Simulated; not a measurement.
# Timings for Ba3MoO6: PBEsol and r²SCAN

The system is a periodic cell of composition Ba3MoO6. A relaxation of cell and atoms at the r²SCAN+rVV10 level (10 atoms, 4×4×4 k mesh) finished in 1.7 min, on 4 threads of an Arm Neoverse V2. Every run below took under five minutes.

Starting cell: 10 atoms, edges of 6.276, 6.276 and 6.518 Å, angles of 90°, 90° and 120°, 22.23 Å³ per atom. Relaxation of cell and atoms, run with an electronic-structure code. Settings: plane waves to 500 eV with PAW; a 4×4×4 k mesh; no spin polarisation. r²SCAN+rVV10 took 1.7 min on 4 threads of an Arm Neoverse V2. Result: relaxed volume 22.67 Å³/atom, gap 2.65 eV.

Starting cell: 10 atoms, space group C2, edges of 6.049, 6.049 and 6.050 Å, angles of 99.7°, 99.7° and 119.8°, 18.09 Å³ per atom. Relaxation of cell and atoms, computed with an electronic-structure code. Settings: plane waves to 420 eV with PAW; a 4×4×4 k mesh; no spin polarisation. PBEsol took 2.5 min on 4 threads of an Arm Neoverse V2. Result: relaxed volume 22.23 Å³/atom, gap 2.43 eV.

The r²SCAN+rVV10 run was launched with `dft run input.yaml --threads 4 --pin off --max-ram 4608MiB --backend cpu --events-out ev --progress --plain --runs-dir out`.

Each time is the wall time of a single run on a shared host, where other jobs can slow it. The program was a development build of December 2026, and later builds may differ in speed. Gaps are read on the k mesh, which can miss the band edges. Results belong to these settings; their convergence is not shown here.
